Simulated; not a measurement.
The cost of calculations on C2H3ClSSi

C2H3ClSSi (SMILES C=C1S[SiH]1Cl) has 8 atoms, and is taken here as neutral and with spin multiplicity 1. A run at the CCSD(T)/def2-TZVPP level (230 basis functions) took 2.6 min, on 2 threads of an Arm Neoverse V1. Every run below took under five minutes.

Neighbour distances include: Si–Cl 2.03 Å, Si–S 2.09 Å, C–S 1.81 Å, Si–C 1.80 Å. Single points, run with an electronic-structure code. Each one ran with 2 threads of an Arm Neoverse V1.

Method      Basis                       Energy (hartree)  Correlation energy (hartree)  HOMO–LUMO gap (eV)  Dipole (D)  Wall time  Notes
LDA         def2-TZVPP (230 functions)  −1221.26278       –                             3.87                –           2.2 s
BLYP-D4     def2-TZVPP (230 functions)  −1225.97128       –                             3.92                –           3.4 s
B97M-V      def2-TZVPP (230 functions)  −1225.70585       –                             4.39                –           16 s
r²SCAN-D4   def2-TZVPP (230 functions)  −1225.86764       –                             4.31                1.12        9.0 s      also forces
HF          cc-pVTZ-DK (204 functions)  −1226.66095       –                             –                   1.56        5.5 s      also forces
HSE06-D4    def2-TZVPP (230 functions)  −1225.46827       –                             5.09                –           6.5 s
PBE0-D4     def2-TZVPP (230 functions)  −1225.49444       –                             5.86                –           6.0 s
r²SCANh-D4  def2-TZVPP (230 functions)  −1225.85805       –                             5.02                –           10 s
B2PLYP      def2-TZVPP (230 functions)  −1225.54459       –                             –                   –           9.5 s      17 frozen orbitals
MP2         def2-QZVPP (414 functions)  −1224.42006       −0.85523                      –                   –           32 s       17 frozen orbitals
RPA@PBE     def2-TZVPP (230 functions)  −1224.77546       −1.30859                      –                   –           7.5 s      17 frozen orbitals
CCSD(T)     def2-TZVPP (230 functions)  −1224.40823       −0.87941                      –                   –           2.6 min    17 frozen orbitals

On like hardware and at like settings, B2PLYP/def2-TZVPP took about 4.4 times as long as LDA/def2-TZVPP, RPA@PBE/def2-TZVPP about 3.5 times and CCSD(T)/def2-TZVPP about 71 times. No ratio to LDA/def2-TZVPP is drawn for r²SCAN-D4/def2-TZVPP or MP2/def2-QZVPP, since the runs differ in settings.

The CCSD(T)/def2-TZVPP run was launched with:
    dft run in.yaml --threads 2 --pin off --events-out ev --progress --plain --max-ram 4352MiB

Times are wall-clock times, each measured once on a shared host, where other jobs can slow it. The program was a development build of December 2026, and later builds may differ in speed. Unless noted, its times include a search for a lower state from other starts. The results hold for the settings shown, and need not be converged.
